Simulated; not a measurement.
# What LDA and CCSD(T) cost for SbH2SF

SbH2SF (SMILES [F][SbH][SH]) has 5 atoms, and is taken here as neutral and with spin multiplicity 1. A run at the CCSD(T)/def2-TZVPP level (151 basis functions) took 34 s, on 2 threads of an Arm Neoverse V2.

Neighbour distances: Sb–S 2.41 Å, Sb–F 1.92 Å, Sb–H 1.72 Å, S–H 1.34 Å. Single points, run with an electronic-structure code. Settings: core potential. Each run used 2 threads of an Arm Neoverse V2.

| Method | Basis | Energy (hartree) | Correlation energy (hartree) | HOMO–LUMO gap (eV) | Dipole (D) | Wall time | Notes |
| --- | --- | --- | --- | --- | --- | --- | --- |
| LDA | def2-TZVPP (151 functions) | −737.21187 | – | 4.33 | – | 0.80 s |  |
| BLYP-D4 | def2-TZVPP (151 functions) | −739.54893 | – | 4.34 | – | 1.4 s |  |
| B97M-V | def2-TZVPP (151 functions) | −739.45922 | – | 4.95 | – | 6.5 s |  |
| r²SCAN-D4 | def2-TZVPP (151 functions) | −739.62246 | – | 4.93 | 2.18 | 3.7 s | also forces |
| HSE06-D4 | def2-TZVPP (151 functions) | −739.35501 | – | 5.66 | – | 2.1 s |  |
| PBE0-D4 | def2-TZVPP (151 functions) | −739.36842 | – | 6.43 | – | 2.0 s |  |
| r²SCANh-D4 | def2-TZVPP (151 functions) | −739.60066 | – | 5.66 | – | 3.7 s |  |
| PBE-QIDH | def2-TZVPP (151 functions) | −739.06466 | – | – | – | 3.6 s | 10 frozen orbitals |
| MP2 | def2-QZVPP (269 functions) | −738.57229 | −1.05804 | – | – | 7.5 s | 10 frozen orbitals |
| RPA@PBE | def2-TZVPP (151 functions) | −738.61261 | −1.16996 | – | – | 3.1 s | 10 frozen orbitals |
| CCSD(T) | def2-TZVPP (151 functions) | −738.31098 | −0.81694 | – | – | 34 s | 10 frozen orbitals |

With matching settings and hardware, PBE-QIDH/def2-TZVPP took about 2.6 times as long as BLYP-D4/def2-TZVPP, RPA@PBE/def2-TZVPP about 2.3 times and CCSD(T)/def2-TZVPP about 25 times. No ratio to BLYP-D4/def2-TZVPP is drawn for r²SCAN-D4/def2-TZVPP or MP2/def2-QZVPP, since the runs differ in settings.

The CCSD(T)/def2-TZVPP run was launched with `dft run in.yaml --threads 2 --pin off --events-out ev --progress --plain --max-ram 4352MiB`.

Each time is the wall time of a single run on a host shared with other jobs, which makes it rough. The times of the program are those of a development build of December 2026. Unless noted, its times include a search for a lower state from other starts. The results hold for the settings shown, and need not be converged.
